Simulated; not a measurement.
# Timings for YSeF: PBE and r²SCAN

The system is a crystal of composition YSeF. A run at the r²SCAN level (12 atoms, 4×4×4 k mesh) finished in 37 s, on 1 thread of an Arm Neoverse V2. Every run below took under a minute.

Cell: 12 atoms, space group P2_13, edges of 6.265 Å, angles of 90°, 20.50 Å³ per atom. Single points with forces and stress, computed with an electronic-structure code. Settings: no spin polarisation. Each one ran with 1 thread of an Arm Neoverse V2.

| Method | Basis | k mesh | Gap (eV) | Pressure (GPa) | Largest force (eV/Å) | Wall time |
| --- | --- | --- | --- | --- | --- | --- |
| PBE | PAW, 420 eV | 2×2×2 | 3.43 | 0.0 | 0.012 | 4.0 s |
| r²SCAN | PAW, 500 eV | 4×4×4 | 3.84 | −1.4 | 0.032 | 37 s |

No ratio is drawn from the two times, since the runs differ in settings.

The r²SCAN run was launched with `dft run input.yaml --threads 1 --pin off --max-ram 2560MiB --backend cpu --events-out ev --progress --plain --runs-dir out`.

Each time is the wall time of a single run on a shared host, where other jobs can slow it. The times of the program are those of a development build of December 2026. Gaps are read on the k mesh, which can miss the band edges. Results belong to these settings; their convergence is not shown here.
